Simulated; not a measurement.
# C3H11AlN: results and run times by method

C3H11AlN (SMILES CC[NH+](C)[AlH2]) has 16 atoms, and is taken here with a charge of +1 and with spin multiplicity 1. A run at the r²SCAN-D4/def2-SVP level (129 basis functions) took 2.8 s, on 2 threads of an Arm Neoverse V1. Every run below took under ten seconds.

Neighbour distances include: Al–N 1.98 Å, C–N 1.48 Å, C–C 1.52 Å, Al–H 1.52 to 1.53 Å. Single points, run with an electronic-structure code. Each one ran with 2 threads of an Arm Neoverse V1.

| Method | Basis | Energy (hartree) | Wall time | Notes |
| --- | --- | --- | --- | --- |
| r²SCAN-D4 | def2-SVP (129 functions) | −417.53487 | 2.8 s | no search from other starts |
| HF | STO-3G (40 functions) | −411.28995 | 0.22 s |  |

No ratio is drawn from the two times, since the runs differ in settings.

The r²SCAN-D4/def2-SVP run was launched with `dft run input.yaml --threads 2 --pin off --max-ram 4350MiB --events-out events.jsonl --progress --plain --runs-dir runs`.

Times are wall-clock times, each measured once on a shared host, where other jobs can slow it. The times of the program are those of a development build of December 2026. Unless noted, its times include a search for a lower state from other starts. The results hold for the settings shown, and need not be converged.
